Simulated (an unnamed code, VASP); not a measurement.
# Timings for La7InGa7O24: PBEsol and HSE06

The system is a supercell of composition La7InGa7O24 with a charge of +1 per cell. A run at the HSE06 level (39 atoms, 1×1×1 shifted k mesh) took 46 s in the unnamed code, on one NVIDIA GB300 GPU and 8 threads of an Arm Neoverse V2.

Cell: 39 atoms, edges of 7.729 Å, angles of 90°, 11.84 Å³ per atom. Single point with forces, populations and analysis of states, computed with the unnamed code. Settings: plane waves to 420 eV with PAW; a 1×1×1 shifted k mesh; spin-polarised; symmetry off. HSE06 took 46 s on one NVIDIA GB300 GPU and 8 threads of an Arm Neoverse V2. Result: gap 0.62 eV, largest force 0.915 eV/Å, net moment 4.00 μB.

At one k point in this cell, the results of HSE06 may be off. The forces show that the atoms are well away from equilibrium.

Cell: 39 atoms, edges of 7.729 Å, angles of 90°, 11.84 Å³ per atom. Its atoms' positions may differ from those above. Single point with forces, stress and populations, run with VASP 6.6.1. Settings: plane waves to 520 eV with PAW (Ga_d, In_d, La, O); a 1×1×1 shifted k mesh; spin-polarised; symmetry off; PBEsol. Result: largest force 0.086 eV/Å, net moment 3.92 μB.

The HSE06 run was launched with `dft run in.yaml --threads 8 --pin off --max-ram 118750MiB --runs-dir r --events-out ev --progress --plain --backend cuda --devices 0,`.

Times are wall-clock times, each measured once on a shared host, where other jobs can slow it. Other jobs may have used the GPU too. The unnamed code was a development build of December 2026, and later builds may differ in speed. With spin, its times can include a search for a lower state. Gaps lie between the cell's highest filled and lowest empty level on the k mesh. The 1×1×1 mesh is coarse, and a denser one would cost more. The results hold for the settings shown, and need not be converged.
